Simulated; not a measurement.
# How long does CCSD(T) take for Ga2AlNH5Cl?

Ga2AlNH5Cl has 10 atoms, and is taken here as neutral and with spin multiplicity 1. A run at the CCSD(T)/def2-TZVPP level (281 basis functions) took 15 s, on one NVIDIA H100 GPU and 2 threads of an AMD EPYC 7R13 (Zen 3). Every run below took under a minute.

Neighbour distances include: Ga–Ga 2.46 Å, Ga–Cl 2.16 Å, Ga–Al 3.00 Å, Ga–N 1.88 Å. Single points, run with an electronic-structure code. Hardware for each run: one NVIDIA H100 GPU and 2 threads of an AMD EPYC 7R13 (Zen 3).

| Method | Basis | Energy (hartree) | Correlation energy (hartree) | HOMO–LUMO gap (eV) | Dipole (D) | Wall time | Notes |
| --- | --- | --- | --- | --- | --- | --- | --- |
| LDA | def2-TZVPP (281 functions) | −4601.18423 | – | 3.84 | – | 7.5 s |  |
| BLYP-D4 | def2-TZVPP (281 functions) | −4610.38854 | – | 3.92 | – | 9.0 s |  |
| B97M-V | def2-TZVPP (281 functions) | −4609.33810 | – | 4.34 | – | 7.0 s |  |
| r²SCAN-D4 | def2-TZVPP (281 functions) | −4610.14879 | – | 4.50 | 3.08 | 8.0 s | also forces |
| CAM-B3LYP-D4 | def2-TZVPP (281 functions) | −4610.49159 | – | 7.88 | – | 13 s |  |
| HSE06-D4 | def2-TZVPP (281 functions) | −4609.40341 | – | 4.97 | – | 11 s |  |
| PBE0-D4 | def2-TZVPP (281 functions) | −4609.42182 | – | 5.73 | – | 8.0 s |  |
| PBE-QIDH | def2-TZVPP (281 functions) | −4608.56200 | – | – | – | 12 s | 29 frozen orbitals |
| MP2 | def2-QZVPP (525 functions) | −4607.01173 | −1.47898 | – | – | 14 s | 29 frozen orbitals |
| RPA@PBE | def2-TZVPP (281 functions) | −4606.85717 | −1.52889 | – | – | 17 s | 29 frozen orbitals |
| CCSD(T) | def2-TZVPP (281 functions) | −4606.44673 | −1.01697 | – | – | 15 s | 29 frozen orbitals |

No ratio to LDA/def2-TZVPP is drawn for the higher levels, because of different settings or a GPU on a shared host.

The CCSD(T)/def2-TZVPP run was launched with `dft run in.yaml --threads 2 --pin off --events-out ev --progress --plain --max-ram 32768MiB --backend cuda --devices 0, --max-vram 18GiB`.

Times are wall-clock times, each measured once on a host shared with other jobs, which makes it rough. Other jobs may have used the GPU too. The times of the program are those of a development build of December 2026. Unless noted, its times include a search for a lower state from other starts. The results hold for the settings shown, and need not be converged.
